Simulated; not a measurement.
# Timings for CH3GeInO: r²SCAN and PBE0

CH3GeInO has 7 atoms, and is taken here as neutral and with spin multiplicity 3, which need not be its ground state. A run at the PBE0/def2-TZVPD level (214 basis functions) finished in 23 s, on 2 threads of an Arm Neoverse V1.

Neighbour distances include: In–Ge 3.18 Å, In–O 2.41 Å, In–C 2.44 Å, Ge–O 1.91 Å. Single point, run with an electronic-structure code. Settings: def2-TZVPD (214 functions); unrestricted; core potential. PBE0 took 23 s on 2 threads of an Arm Neoverse V1. Result: energy −2381.88739 hartree.

Another geometry was used too. Neighbour distances include: In–Ge 3.24 Å, In–O 2.42 Å, In–C 2.52 Å, Ge–O 1.98 Å. Single point, run with an electronic-structure code. Settings: def2-SVP (101 functions); unrestricted; no search from other starts; core potential. r²SCAN-D4 took 4.8 s on 2 threads of an Arm Neoverse V1. Result: energy −2381.87646 hartree.

The PBE0/def2-TZVPD run was launched with `dft run input.yaml --threads 2 --pin off --max-ram 4350MiB --events-out events.jsonl --progress --plain --runs-dir runs`.

Times are wall-clock times, each measured once on a shared host, where other jobs can slow it. The program was a development build of December 2026, and later builds may differ in speed. Unless noted, its times include a search for a lower state from other starts. The results hold for the settings shown, and need not be converged.
